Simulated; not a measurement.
# C3H2F at 4 levels of theory: results, times and hardware

C3H2F (SMILES [C-]#CCF) has 6 atoms, and is taken here with a charge of −1 and with spin multiplicity 1. A run at the CCSD(T)/def2-SVPD level (99 basis functions) took 14 s, on 1 thread of an Intel Xeon at 2.5 GHz (Skylake/Cascade Lake). Every run below took under a minute.

Neighbour distances: C–F 1.44 Å, C–C 1.25 to 1.44 Å, C–H 1.11 Å. Single points, run with an electronic-structure code. Hardware for each run: 1 thread of an Intel Xeon at 2.5 GHz (Skylake/Cascade Lake).

| Method | Basis | Energy (hartree) | Correlation energy (hartree) | HOMO–LUMO gap (eV) | Wall time | Notes |
| --- | --- | --- | --- | --- | --- | --- |
| PBE0 | def2-TZVPD (169 functions) | −215.12407 | – | 5.16 | 7.8 s | also forces |
| MP2 | def2-TZVPPD (185 functions) | −214.91733 | −0.72970 | – | 10 s | 4 frozen orbitals |
| CCSD(T) | def2-SVPD (99 functions) | −214.59179 | −0.65055 | – | 14 s | 4 frozen orbitals |

No ratio to PBE0/def2-TZVPD is drawn for MP2/def2-TZVPPD or CCSD(T)/def2-SVPD, since the runs differ in settings.

Another geometry was used too. Neighbour distances: C–F 1.46 Å, C–C 1.23 to 1.45 Å, C–H 1.11 Å. Single point, run with an electronic-structure code. Settings: def2-SVPD (99 functions); no search from other starts. r²SCAN-D4 took 3.3 s on 1 thread of an Intel Xeon at 2.5 GHz (Skylake/Cascade Lake). Result: energy −215.00769 hartree.

The CCSD(T)/def2-SVPD run was launched with `dft run input.yaml --threads 1 --pin off --max-ram 2610MiB --events-out events.jsonl --progress --plain --runs-dir runs`.

Times are wall-clock times, each measured once on a host shared with other jobs, which makes it rough. The program was a development build of December 2026, and later builds may differ in speed. Unless noted, its times include a search for a lower state from other starts. Results belong to these settings; their convergence is not shown here.
